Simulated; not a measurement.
# How long does r²SCAN take for KGeHS2?

KGeHS2 has 5 atoms, and is taken here as neutral and with spin multiplicity 1. A run at the r²SCAN-D4/def2-SVP level (97 basis functions) finished in 2.2 s, on 2 threads of an Arm Neoverse V1. Every run below took under ten seconds.

Neighbour distances include: K–Ge 3.72 Å, Ge–S 2.18 Å, K–S 2.89 to 3.81 Å, S–S 2.02 Å. Single points, computed with an electronic-structure code. Each run used 2 threads of an Arm Neoverse V1.

| Method | Basis | Energy (hartree) | Wall time | Notes |
| --- | --- | --- | --- | --- |
| r²SCAN-D4 | def2-SVP (97 functions) | −3473.28057 | 2.2 s | no search from other starts |
| HF | STO-3G (50 functions) | −3431.73759 | 0.28 s |  |

No ratio is drawn from the two times, since the runs differ in settings.

The r²SCAN-D4/def2-SVP run was launched with `dft run input.yaml --threads 2 --pin off --max-ram 4350MiB --events-out events.jsonl --progress --plain --runs-dir runs`.

Each time is the wall time of a single run on a host shared with other jobs, which makes it rough. The times of the program are those of a development build of December 2026. Unless noted, its times include a search for a lower state from other starts. Results belong to these settings; their convergence is not shown here.
